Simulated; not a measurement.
# How long does r²SCAN take for Co2Te3?

The system is a crystal of composition Co2Te3. A run at the r²SCAN level (10 atoms, 12×12×2 k mesh) took 77 s, on 1 thread of an AMD EPYC 7R43 (Zen 3).

Cell: 10 atoms, space group P6_3/mmc, edges of 3.858, 3.858 and 16.399 Å, angles of 90°, 90° and 120°, 21.14 Å³ per atom. Single points with forces and stress, computed with an electronic-structure code. Settings: no spin polarisation. Hardware for each run: 1 thread of an AMD EPYC 7R43 (Zen 3).

| Method | Basis | k mesh | Gap (eV) | Pressure (GPa) | Largest force (eV/Å) | Wall time |
| --- | --- | --- | --- | --- | --- | --- |
| PBE | PAW, 420 eV | 6×6×2 | none | 0.0 | 0.014 | 14 s |
| r²SCAN | PAW, 500 eV | 12×12×2 | none | −1.1 | 0.123 | 77 s |

No ratio is drawn from the two times, since the runs differ in settings.

The r²SCAN run was launched with `dft run input.yaml --threads 1 --pin off --max-ram 2560MiB --backend cpu --events-out ev --progress --plain --runs-dir out`.

Each time is the wall time of a single run on a host shared with other jobs, which makes it rough. The program was a development build of December 2026, and later builds may differ in speed. Results belong to these settings; their convergence is not shown here.
